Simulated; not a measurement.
# How long does CCSD(T) take for CH14OSi9?

CH14OSi9 has 25 atoms, and is taken here as neutral and with spin multiplicity 1. A run at the CCSD(T)/def2-TZVP level (432 basis functions) finished in 36 s, on one NVIDIA H100 GPU and 4 threads of an AMD EPYC 7R13 (Zen 3). Every run below took under a minute.

Neighbour distances include: Si–Si 2.34 to 2.36 Å, Si–O 1.71 Å, Si–C 1.96 Å, C–O 1.43 Å. Single points, run with an electronic-structure code. Each one ran with one NVIDIA H100 GPU and 4 threads of an AMD EPYC 7R13 (Zen 3).

| Method | Basis | Energy (hartree) | Dipole (D) | Wall time | Notes |
| --- | --- | --- | --- | --- | --- |
| LDA | def2-TZVPP | −2716.02463 | 0.86 | 3.5 s | also forces |
| PBE-D4 | def2-TZVPP | −2725.95514 | 0.82 | 4.0 s | also forces |
| B97M-V | def2-TZVPP | −2726.71550 | 0.88 | 5.1 s | also forces |
| r²SCAN-D4 | def2-TZVPP | −2727.10521 | 0.84 | 4.3 s | also forces |
| B3LYP-D4 | def2-TZVPP | −2727.62049 | 0.92 | 3.9 s | also forces |
| PBE0-D4 | def2-TZVPP | −2726.21281 | 0.89 | 4.1 s | also forces |
| ωB97M-V | def2-TZVPP | −2727.12619 | 0.94 | 6.2 s | also forces |
| B2PLYP | def2-TZVPP | −2726.18072 | – | 4.9 s |  |
| MP2 | def2-TZVPP | −2722.91709 | – | 4.2 s |  |
| CCSD(T) | def2-TZVP (432 functions) | −2723.08199 | – | 36 s |  |

No ratio to PBE-D4/def2-TZVPP is drawn for the higher levels, because of different settings or a GPU on a shared host.

Each time is the wall time of a single run on a shared host, where other jobs can slow it. Other jobs may have used the GPU too. The times of the program are those of a development build of December 2026. Unless noted, its times include a search for a lower state from other starts. Results belong to these settings; their convergence is not shown here.
